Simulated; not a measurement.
# The cost of calculations on BSi2HS

BSi2HS (SMILES S=[B-]1[Si+]=[SiH]1) has 5 atoms, and is taken here as neutral and with spin multiplicity 1. A run at the r²SCAN-D4/def2-SVP level (73 basis functions) finished in 1.0 s, on 1 thread of an Intel Xeon 6975P-C (Granite Rapids). Every run below took under ten seconds.

Neighbour distances: Si–Si 2.17 Å, B–S 1.64 Å, B–Si 1.98 to 2.12 Å, Si–H 1.49 Å. Single points, computed with an electronic-structure code. Each one ran with 1 thread of an Intel Xeon 6975P-C (Granite Rapids).
- r²SCAN-D4 (def2-SVP, 73 functions; no search from other starts): 1.0 s; energy −1002.15907 hartree
- HF (STO-3G, 33 functions): 0.16 s; energy −989.18054 hartree

No ratio is drawn from the two times, since the runs differ in settings.

The r²SCAN-D4/def2-SVP run was launched with `dft run input.yaml --threads 1 --pin off --max-ram 2610MiB --events-out events.jsonl --progress --plain --runs-dir runs`.

Each time is the wall time of a single run on a shared host, where other jobs can slow it. The times of the program are those of a development build of December 2026. Unless noted, its times include a search for a lower state from other starts. Results belong to these settings; their convergence is not shown here.
